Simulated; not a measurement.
# The cost of calculations on C4H6B2S

C4H6B2S (SMILES BC1=CC=CB1S) has 13 atoms, and is taken here as neutral and with spin multiplicity 1. A run at the CCSD(T)/def2-SVP level (132 basis functions) took 67 s, on 2 threads of an AMD EPYC (Zen 3).

Neighbour distances include: B–S 1.78 Å, C–C 1.35 to 1.49 Å, B–C 1.53 to 1.59 Å, S–H 1.36 Å. Single points, run with an electronic-structure code. Hardware for each run: 2 threads of an AMD EPYC (Zen 3).
- PBE0 (def2-SVPD, 195 functions; also forces): 20 s; energy −603.24127 hartree, HOMO–LUMO gap 3.96 eV, dipole 2.96 D
- MP2 (def2-TZVPP, 312 functions; 11 frozen orbitals): 37 s; energy −602.91804 hartree, correlation energy −0.98742 hartree
- CCSD(T) (def2-SVP, 132 functions; 11 frozen orbitals): 67 s; energy −602.47797 hartree, correlation energy −0.90385 hartree

No ratio to PBE0/def2-SVPD is drawn for MP2/def2-TZVPP or CCSD(T)/def2-SVP, since the runs differ in settings.

Another geometry was used too. Neighbour distances include: B–S 1.76 Å, C–C 1.34 to 1.46 Å, B–C 1.53 to 1.59 Å, S–H 1.33 Å. Single point, computed with an electronic-structure code. Settings: def2-SVP (132 functions); no search from other starts. r²SCAN-D4 took 6.6 s on 2 threads of an AMD EPYC (Zen 3). Result: energy −603.46770 hartree, HOMO–LUMO gap 2.37 eV.

The CCSD(T)/def2-SVP run was launched with `dft run input.yaml --threads 2 --pin off --max-ram 5220MiB --events-out events.jsonl --progress --plain --runs-dir runs`.

Each time is the wall time of a single run on a host shared with other jobs, which makes it rough. The times of the program are those of a development build of December 2026. Unless noted, its times include a search for a lower state from other starts. Results belong to these settings; their convergence is not shown here.
